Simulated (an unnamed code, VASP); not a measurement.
# Timings for Li2HfN2: PBEsol and r²SCAN

The system is a crystal of composition Li2HfN2. A relaxation of cell and atoms at the r²SCAN+rVV10 level (10 atoms, 6×6×4 k mesh) needed 3.6 h in VASP, with 1 MPI rank on an Intel Xeon.

Starting cell: 10 atoms, space group Cmmm, edges of 5.105, 5.105 and 6.284 Å, angles of 90°, 90° and 111°, 15.29 Å³ per atom. Relaxation of cell and atoms, run with VASP 6.6.1. Settings: plane waves to 830 eV with PAW (Hf_pv, Li_sv, N); a 6×6×4 k mesh; no spin polarisation. r²SCAN+rVV10 took 3.6 h with 1 MPI rank on an Intel Xeon. Result: relaxed volume 15.28 Å³/atom, no gap.

The time of r²SCAN+rVV10 includes a first relaxation with PBE, which took 60 min.

Starting cell: 10 atoms, space group Cmcm, edges of 5.592, 5.592 and 4.104 Å, angles of 90°, 90° and 129.9°, 9.84 Å³ per atom. Relaxation of cell and atoms, computed with the unnamed code. Settings: plane waves to 420 eV with PAW; a 6×6×6 k mesh; no spin polarisation; PBEsol. Result: relaxed volume 15.29 Å³/atom, no gap.

Each step of the r²SCAN+rVV10 run was launched with `mpirun -np 1 vasp_std > vasp.out`.

Times are wall-clock times, each measured once on a host shared with other jobs, which makes it rough. The results hold for the settings shown, and need not be converged.
